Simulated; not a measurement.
The cost of calculations on C4H5NO2S2

C4H5NO2S2 (SMILES CS(=O)(=O)c1nccs1) has 14 atoms, and is taken here as neutral and with spin multiplicity 1. A run at the CCSD(T)/def2-SVP level (159 basis functions) took 77 s, on 4 threads of an Arm Neoverse V1. Every run below took under five minutes.

Neighbour distances include: S–O 1.48 Å, C–S 1.73 to 1.81 Å, C–N 1.31 to 1.37 Å, C–C 1.38 Å. Single points, run with an electronic-structure code. Each run used 4 threads of an Arm Neoverse V1.

Method   Basis                       Energy (hartree)  Correlation energy (hartree)  HOMO–LUMO gap (eV)  Dipole (D)  Wall time  Notes
PBE0     def2-SVPD (240 functions)   −1155.77766       –                             5.93                4.48        11 s       also forces
MP2      def2-TZVPP (371 functions)  −1155.39862       −1.68955                      –                   –           18 s       17 frozen orbitals
CCSD(T)  def2-SVP (159 functions)    −1154.39048       −1.44133                      –                   –           77 s       17 frozen orbitals

No ratio to PBE0/def2-SVPD is drawn for MP2/def2-TZVPP or CCSD(T)/def2-SVP, since the runs differ in settings.

Another geometry was used too. Neighbour distances include: S–O 1.43 Å, C–S 1.72 to 1.80 Å, C–N 1.29 to 1.35 Å, C–C 1.36 Å. Single point, computed with an electronic-structure code. Settings: def2-SVP (159 functions); no search from other starts. r²SCAN-D4 took 3.3 s on 4 threads of an Arm Neoverse V1. Result: energy −1156.17425 hartree.

The CCSD(T)/def2-SVP run was launched with:
    dft run input.yaml --threads 4 --pin off --max-ram 7830MiB --events-out events.jsonl --progress --plain --runs-dir runs

Times are wall-clock times, each measured once on a host shared with other jobs, which makes it rough. The program was a development build of December 2026, and later builds may differ in speed. Unless noted, its times include a search for a lower state from other starts. The results hold for the settings shown, and need not be converged.
